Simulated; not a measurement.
# How long does CCSD(T) take for Si3H4ClF?

Si3H4ClF (SMILES F[Si][SiH2][SiH2]Cl) has 9 atoms, and is taken here as neutral and with spin multiplicity 1. A run at the CCSD(T)/def2-SVP level (106 basis functions) took 8.7 s, on 1 thread of an Intel Xeon 6975P-C (Granite Rapids). Every run below took under a minute.

Neighbour distances: Si–Cl 2.11 Å, Si–Si 2.35 to 2.45 Å, Si–F 1.64 Å, Si–H 1.48 to 1.50 Å. Single points, run with an electronic-structure code. Each run used 1 thread of an Intel Xeon 6975P-C (Granite Rapids).

| Method | Basis | Energy (hartree) | Correlation energy (hartree) | HOMO–LUMO gap (eV) | Dipole (D) | Wall time | Notes |
| --- | --- | --- | --- | --- | --- | --- | --- |
| PBE0 | def2-TZVPD (251 functions) | −1430.45273 | – | 3.44 | 1.83 | 13 s | also forces |
| MP2 | def2-TZVPP (255 functions) | −1428.98708 | −0.77678 | – | – | 9.6 s | 21 frozen orbitals |
| CCSD(T) | def2-SVP (106 functions) | −1428.27841 | −0.66761 | – | – | 8.7 s | 21 frozen orbitals |

No ratio to PBE0/def2-TZVPD is drawn for MP2/def2-TZVPP or CCSD(T)/def2-SVP, since the runs differ in settings.

Another geometry was used too. Neighbour distances: Si–Cl 2.06 Å, Si–Si 2.30 to 2.32 Å, Si–F 1.65 Å, Si–H 1.46 to 1.48 Å. Single point, run with an electronic-structure code. Settings: def2-SVP (106 functions); no search from other starts. r²SCAN-D4 took 1.7 s on 1 thread of an Intel Xeon 6975P-C (Granite Rapids). Result: energy −1430.31137 hartree, HOMO–LUMO gap 1.90 eV.

The CCSD(T)/def2-SVP run was launched with `dft run input.yaml --threads 1 --pin off --max-ram 2610MiB --events-out events.jsonl --progress --plain --runs-dir runs`.

Times are wall-clock times, each measured once on a shared host, where other jobs can slow it. The times of the program are those of a development build of December 2026. Unless noted, its times include a search for a lower state from other starts. Results belong to these settings; their convergence is not shown here.
